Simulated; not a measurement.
CH6ClInSn: results and run times by method

CH6ClInSn has 10 atoms, and is taken here as neutral and with spin multiplicity 1. A run at the r²SCAN-D4/def2-SVP level (114 basis functions) finished in 2.4 s, on 2 threads of an Intel Xeon Platinum 8488C (Sapphire Rapids).

Neighbour distances include: In–Sn 3.20 Å, Sn–Cl 2.68 Å, In–Cl 2.37 Å, In–C 2.20 Å. Single points, run with an electronic-structure code. Each one ran with 2 threads of an Intel Xeon Platinum 8488C (Sapphire Rapids).

Method     Basis                     Energy (hartree)  HOMO–LUMO gap (eV)  Wall time  Notes
r²SCAN-D4  def2-SVP (114 functions)  −906.27455        3.32                2.4 s      no search from other starts; core potential
HF         STO-3G (74 functions)     −12141.71552      –                   1.2 s

No ratio is drawn from the two times, since the runs differ in settings.

The r²SCAN-D4/def2-SVP run was launched with:
    dft run input.yaml --threads 2 --pin off --max-ram 4350MiB --events-out events.jsonl --progress --plain --runs-dir runs

Each time is the wall time of a single run on a shared host, where other jobs can slow it. The program was a development build of December 2026, and later builds may differ in speed. Unless noted, its times include a search for a lower state from other starts. Results belong to these settings; their convergence is not shown here.
